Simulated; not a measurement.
Si3NH9S: results and run times by method

Si3NH9S (SMILES [SiH3]N([SiH3])[SiH2]S) has 14 atoms, and is taken here as neutral and with spin multiplicity 1. A run at the CCSD(T)/def2-SVP level (131 basis functions) needed 14 s, on 2 threads of an Intel Xeon Platinum 8259CL (Cascade Lake). Every run below took under a minute.

Neighbour distances: Si–S 2.16 Å, Si–N 1.76 to 1.77 Å, S–H 1.36 Å, Si–H 1.50 to 1.51 Å. Single points, run with an electronic-structure code. Each run used 2 threads of an Intel Xeon Platinum 8259CL (Cascade Lake).

Method   Basis                       Energy (hartree)  Correlation energy (hartree)  HOMO–LUMO gap (eV)  Dipole (D)  Wall time  Notes
PBE0     def2-SVPD (191 functions)   −1325.91026       –                             7.11                1.09        11 s       also forces
MP2      def2-TZVPP (325 functions)  −1324.96071       −0.76893                      –                   –           14 s       21 frozen orbitals
CCSD(T)  def2-SVP (131 functions)    −1324.37318       −0.70112                      –                   –           14 s       21 frozen orbitals

No ratio to PBE0/def2-SVPD is drawn for MP2/def2-TZVPP or CCSD(T)/def2-SVP, since the runs differ in settings.

Another geometry was used too. Neighbour distances: Si–S 2.15 Å, Si–N 1.73 to 1.75 Å, S–H 1.32 Å, Si–H 1.45 to 1.47 Å. Single point, run with an electronic-structure code. Settings: def2-SVP (131 functions); no search from other starts. r²SCAN-D4 took 2.8 s on 2 threads of an Intel Xeon Platinum 8259CL (Cascade Lake). Result: energy −1326.33272 hartree, HOMO–LUMO gap 5.72 eV.

The CCSD(T)/def2-SVP run was launched with:
    dft run input.yaml --threads 2 --pin off --max-ram 5220MiB --events-out events.jsonl --progress --plain --runs-dir runs

Times are wall-clock times, each measured once on a host shared with other jobs, which makes it rough. The times of the program are those of a development build of December 2026. Unless noted, its times include a search for a lower state from other starts. Results belong to these settings; their convergence is not shown here.
